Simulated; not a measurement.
# The cost of calculations on Ca12Se12

The system is a slab of composition Ca12Se12. A run at the HSE06 level (24 atoms, 4×3×1 k mesh) took 56 s, on one NVIDIA GB300 GPU and 8 threads of an Arm Neoverse V2. Every run below took under a minute.

Cell: 24 atoms, edges of 4.150, 5.869 and 35.823 Å, angles of 90°. Single point with forces, populations and analysis of states, computed with an electronic-structure code. Settings: plane waves to 420 eV with PAW; a 4×3×1 k mesh; no spin polarisation. HSE06 took 56 s on one NVIDIA GB300 GPU and 8 threads of an Arm Neoverse V2. Result: gap 2.57 eV, largest force 0.167 eV/Å.

Starting cell: 24 atoms, edges of 4.150, 5.869 and 35.823 Å, angles of 90°. Its atoms' positions may differ from those above. Relaxation of the atoms, run with an electronic-structure code. Further output: populations. Settings: plane waves to 420 eV with PAW; a 6×4×1 k mesh; no spin polarisation. PBEsol took 12 s on one NVIDIA GB300 GPU and 8 threads of an Arm Neoverse V2. Result: gap 1.58 eV.

The HSE06 run was launched with `dft run in.yaml --threads 8 --pin off --max-ram 118750MiB --runs-dir r --events-out ev --progress --plain --backend cuda --devices 0,`.

Each time is the wall time of a single run on a shared host, where other jobs can slow it. Other jobs may have used the GPU too. The times of the program are those of a development build of December 2026. Gaps lie between the cell's highest filled and lowest empty level on the k mesh. The results hold for the settings shown, and need not be converged.
